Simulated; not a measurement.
# AlSiNH3 at 2 levels of theory: results, times and hardware

AlSiNH3 (SMILES [NH]1[AlH][SiH]1) has 6 atoms, and is taken here as neutral and with spin multiplicity 2. A run at the r²SCAN-D4/def2-SVP level (65 basis functions) took 8.1 s, on 1 thread of an Arm Neoverse N1. Every run below took under ten seconds.

Neighbour distances include: Al–Si 2.45 Å, Si–N 1.72 Å, Al–N 1.86 Å, Si–H 1.50 Å. Single points, computed with an electronic-structure code. Settings: unrestricted. Each one ran with 1 thread of an Arm Neoverse N1.

| Method | Basis | Energy (hartree) | Wall time | Notes |
| --- | --- | --- | --- | --- |
| r²SCAN-D4 | def2-SVP (65 functions) | −588.12523 | 8.1 s | no search from other starts |
| HF | STO-3G (26 functions) | −579.99011 | 0.62 s |  |

No ratio is drawn from the two times, since the runs differ in settings.

The r²SCAN-D4/def2-SVP run was launched with `dft run input.yaml --threads 1 --pin off --max-ram 2610MiB --events-out events.jsonl --progress --plain --runs-dir runs`.

Each time is the wall time of a single run on a shared host, where other jobs can slow it. The program was a development build of December 2026, and later builds may differ in speed. Unless noted, its times include a search for a lower state from other starts. The results hold for the settings shown, and need not be converged.
